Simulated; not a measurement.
# PHTeS at 2 levels of theory: results, times and hardware

PHTeS (SMILES P1=[TeH]S1) has 4 atoms, and is taken here as neutral and with spin multiplicity 1. A run at the r²SCAN-D4/def2-SVP level (67 basis functions) finished in 1.1 s, on 2 threads of an Arm Neoverse V1. Every run below took under ten seconds.

Neighbour distances: Te–S 2.37 Å, P–Te 2.42 Å, P–S 2.21 Å, Te–H 1.68 Å. Single points, computed with an electronic-structure code. Each run used 2 threads of an Arm Neoverse V1.

| Method | Basis | Energy (hartree) | Wall time | Notes |
| --- | --- | --- | --- | --- |
| r²SCAN-D4 | def2-SVP (67 functions) | −1007.92529 | 1.1 s | no search from other starts; core potential |
| HF | STO-3G (46 functions) | −7277.70580 | 0.34 s |  |

No ratio is drawn from the two times, since the runs differ in settings.

The r²SCAN-D4/def2-SVP run was launched with `dft run input.yaml --threads 2 --pin off --max-ram 4350MiB --events-out events.jsonl --progress --plain --runs-dir runs`.

Each time is the wall time of a single run on a host shared with other jobs, which makes it rough. The program was a development build of December 2026, and later builds may differ in speed. Unless noted, its times include a search for a lower state from other starts. The results hold for the settings shown, and need not be converged.
